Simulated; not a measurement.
# How long does r²SCAN take for C3HF2?

C3HF2 has 6 atoms, and is taken here with a charge of +1 and with spin multiplicity 1. A run at the r²SCAN-D4/def2-SVP level (75 basis functions) took 1.1 s, on 2 threads of an Arm Neoverse V1. Every run below took under ten seconds.

Neighbour distances: C–F 1.26 to 1.27 Å, C–C 1.29 to 1.40 Å, C–H 1.14 Å. Single points, computed with an electronic-structure code. Each one ran with 2 threads of an Arm Neoverse V1.

| Method | Basis | Energy (hartree) | Wall time | Notes |
| --- | --- | --- | --- | --- |
| r²SCAN-D4 | def2-SVP (75 functions) | −313.69073 | 1.1 s | no search from other starts |
| HF | STO-3G (26 functions) | −308.43218 | 0.10 s |  |

No cost ratio is given, since the runs differ in settings.

The r²SCAN-D4/def2-SVP run was launched with `dft run input.yaml --threads 2 --pin off --max-ram 4350MiB --events-out events.jsonl --progress --plain --runs-dir runs`.

Times are wall-clock times, each measured once on a shared host, where other jobs can slow it. The times of the program are those of a development build of December 2026. Unless noted, its times include a search for a lower state from other starts. The results hold for the settings shown, and need not be converged.
